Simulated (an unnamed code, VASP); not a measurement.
# What r²SCAN cost for SrSnTe3

The system is a crystal of composition SrSnTe3. A relaxation of cell and atoms at the r²SCAN+rVV10 level (10 atoms, 4×4×4 k mesh) finished in 2.1 min in the unnamed code, on 4 threads of an Intel Xeon Platinum 8259CL (Cascade Lake).

Starting cell: 10 atoms, space group I4/mcm, edges of 8.158 Å, angles of 124.3°, 124.3° and 82.7°, 35.59 Å³ per atom. Relaxation of cell and atoms, run with the unnamed code. Settings: plane waves to 500 eV with PAW; a 4×4×4 k mesh; no spin polarisation. r²SCAN+rVV10 took 2.1 min on 4 threads of an Intel Xeon Platinum 8259CL (Cascade Lake). Result: relaxed volume 36.32 Å³/atom, no gap.

The cell is the same as at the start above. Single point with forces and stress, computed with VASP 6.6.1. Settings: plane waves to 500 eV with PAW (Sn_d, Sr_sv, Te); a 4×4×4 k mesh; no spin polarisation; PBEsol. Result: no gap, pressure 0.1 GPa, largest force 0.018 eV/Å.

The r²SCAN+rVV10 run was launched with `dft run input.yaml --threads 4 --pin off --max-ram 4608MiB --backend cpu --events-out ev --progress --plain --runs-dir out`.

Each time is the wall time of a single run on a host shared with other jobs, which makes it rough. The times of the unnamed code are those of a development build of December 2026. The results hold for the settings shown, and need not be converged.
